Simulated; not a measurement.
# Timings for NiGa47O72: r²SCAN and HSE06

The system is a supercell of composition NiGa47O72 with a charge of −1 per cell. A run at the HSE06 level (120 atoms, 1×1×1 shifted k mesh) took 2.1 min, on one NVIDIA GB200 GPU and 8 threads of an Arm Neoverse V2. Every run below took under five minutes.

Cell: 120 atoms, edges of 12.277, 9.142 and 11.621 Å, angles of 90°, 103.7° and 90°, 10.56 Å³ per atom. Single points with forces, populations and analysis of states, run with an electronic-structure code. Settings: a 1×1×1 shifted k mesh; spin-polarised; symmetry off. Hardware for each run: one NVIDIA GB200 GPU and 8 threads of an Arm Neoverse V2.
- r²SCAN (plane waves to 500 eV with PAW): 10 s; gap 1.80 eV, largest force 0.403 eV/Å, net moment 2.00 μB
- HSE06 (plane waves to 420 eV with PAW): 2.1 min; gap 3.52 eV, largest force 0.603 eV/Å, net moment 2.00 μB

No cost ratio is given, since the runs differ in settings.

The HSE06 run was launched with `dft run in.yaml --threads 8 --pin off --max-ram 118750MiB --runs-dir r --events-out ev --progress --plain --backend cuda --devices 0, --max-vram 170GiB`.

Each time is the wall time of a single run on a host shared with other jobs, which makes it rough. Other jobs may have used the GPU too. The times of the program are those of a development build of December 2026. With spin, its times can include a search for a lower state. Gaps lie between the cell's highest filled and lowest empty level on the k mesh. Results belong to these settings; their convergence is not shown here.
